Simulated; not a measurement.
# GeSiHClF at 2 levels of theory: results, times and hardware

GeSiHClF has 5 atoms, and is taken here with a charge of +1 and with spin multiplicity 1. A run at the r²SCAN-D4/def2-SVP level (87 basis functions) needed 1.3 s, on 2 threads of an Intel Xeon Platinum 8259CL (Cascade Lake). Every run below took under ten seconds.

Neighbour distances: Ge–F 1.95 Å, Si–Cl 1.93 Å, Ge–H 1.64 Å. No bond of normal length joins SiCl and GeHF, which come within 2.29 Å. Single points, computed with an electronic-structure code. Each run used 2 threads of an Intel Xeon Platinum 8259CL (Cascade Lake).
- r²SCAN-D4 (def2-SVP, 87 functions; no search from other starts): 1.3 s; energy −2926.19080 hartree, HOMO–LUMO gap 2.35 eV
- HF (STO-3G, 42 functions): 0.28 s; energy −2890.33975 hartree

No cost ratio is given, since the runs differ in settings.

The r²SCAN-D4/def2-SVP run was launched with `dft run input.yaml --threads 2 --pin off --max-ram 4350MiB --events-out events.jsonl --progress --plain --runs-dir runs`.

Each time is the wall time of a single run on a shared host, where other jobs can slow it. The times of the program are those of a development build of December 2026. Unless noted, its times include a search for a lower state from other starts. The results hold for the settings shown, and need not be converged.
